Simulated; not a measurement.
# What LDA and CCSD(T) cost for CH4FInS

CH4FInS (SMILES [CH3][In]([F])[SH]) has 8 atoms, and is taken here as neutral and with spin multiplicity 1. A run at the CCSD(T)/def2-TZVPP level (210 basis functions) finished in 83 s, on 4 threads of an Arm Neoverse V1. Every run below took under five minutes.

Neighbour distances include: In–S 2.37 Å, In–F 1.96 Å, In–C 2.13 Å, S–H 1.34 Å. Single points, run with an electronic-structure code. Settings: core potential. Hardware for each run: 4 threads of an Arm Neoverse V1.

| Method | Basis | Energy (hartree) | Correlation energy (hartree) | HOMO–LUMO gap (eV) | Dipole (D) | Wall time | Notes |
| --- | --- | --- | --- | --- | --- | --- | --- |
| LDA | def2-TZVPP (210 functions) | −726.11424 | – | 4.25 | – | 0.95 s |  |
| revPBE-D4 | def2-TZVPP (210 functions) | −728.77391 | – | 4.41 | – | 1.5 s |  |
| B97M-V | def2-TZVPP (210 functions) | −728.69302 | – | 4.83 | – | 6.5 s |  |
| r²SCAN-D4 | def2-TZVPP (210 functions) | −728.80835 | – | 4.91 | 2.90 | 3.5 s | also forces |
| HSE06-D4 | def2-TZVPP (210 functions) | −728.53172 | – | 5.68 | – | 2.5 s |  |
| PBE0-D4 | def2-TZVPP (210 functions) | −728.54729 | – | 6.45 | – | 2.2 s |  |
| ωB97X-V | def2-TZVPP (210 functions) | −728.70094 | – | 10.71 | – | 6.0 s |  |
| PBE-QIDH | def2-TZVPP (210 functions) | −728.23664 | – | – | – | 3.9 s | 11 frozen orbitals |
| MP2 | def2-QZVPP (386 functions) | −727.67553 | −1.13647 | – | – | 12 s | 11 frozen orbitals |
| RPA@PBE | def2-TZVPP (210 functions) | −727.84285 | −1.38538 | – | – | 4.2 s | 11 frozen orbitals |
| CCSD(T) | def2-TZVPP (210 functions) | −727.47046 | −0.95103 | – | – | 83 s | 11 frozen orbitals |

At the same numerical settings on the same kind of machine, PBE-QIDH/def2-TZVPP took about 2.6 times as long as revPBE-D4/def2-TZVPP, RPA@PBE/def2-TZVPP about 2.8 times and CCSD(T)/def2-TZVPP about 55 times. No ratio to revPBE-D4/def2-TZVPP is drawn for r²SCAN-D4/def2-TZVPP or MP2/def2-QZVPP, since the runs differ in settings.

The CCSD(T)/def2-TZVPP run was launched with `dft run in.yaml --threads 4 --pin off --events-out ev --progress --plain --max-ram 10444MiB`.

Times are wall-clock times, each measured once on a host shared with other jobs, which makes it rough. The times of the program are those of a development build of December 2026. Unless noted, its times include a search for a lower state from other starts. Results belong to these settings; their convergence is not shown here.
